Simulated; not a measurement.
Timings for C3H4O2: PBE, CCSD(T) and more

C3H4O2 has 9 atoms, and is taken here with a charge of +1 and with spin multiplicity 2. A run at the CCSD(T)/def2-SVP level (90 basis functions) needed 2.2 min, on 1 thread of an Arm Neoverse V1. Every run below took under five minutes.

Neighbour distances: C–O 1.23 to 1.31 Å, C–C 1.36 to 1.43 Å, O–H 1.01 Å, C–H 1.08 to 1.10 Å. Single points, computed with an electronic-structure code. Settings: def2-SVP (90 functions); unrestricted. Each run used 1 thread of an Arm Neoverse V1.

Method     Energy (hartree)  Correlation energy (hartree)  Wall time  Notes
PBE        −266.30547        –                             23 s
revPBE     −266.53586        –                             22 s
r²SCAN     −266.45703        –                             57 s
HF         −265.11927        –                             8.1 s
B3LYP      −266.60234        –                             23 s
CAM-B3LYP  −266.48446        –                             22 s
PBE0       −266.30395        –                             24 s
MP2        −265.82307        −0.70380                      8.1 s      5 frozen orbitals
CCSD(T)    −265.89968        −0.78041                      2.2 min    5 frozen orbitals

No ratio to PBE is drawn for the higher levels, because of different settings or searches for a lower state. ⟨S²⟩ of the unrestricted determinant reaches 0.98, against 0.75 for a pure spin state. MP2 gives 90 % of the correlation energy of CCSD(T).

The CCSD(T) run was launched with:
    dft run in.yaml --threads 1 --pin off --max-ram 2610MiB --events-out events.jsonl --progress --plain --runs-dir runs

Each time is the wall time of a single run on a shared host, where other jobs can slow it. The program was a development build of December 2026, and later builds may differ in speed. Unless noted, its times include a search for a lower state from other starts. The results hold for the settings shown, and need not be converged.
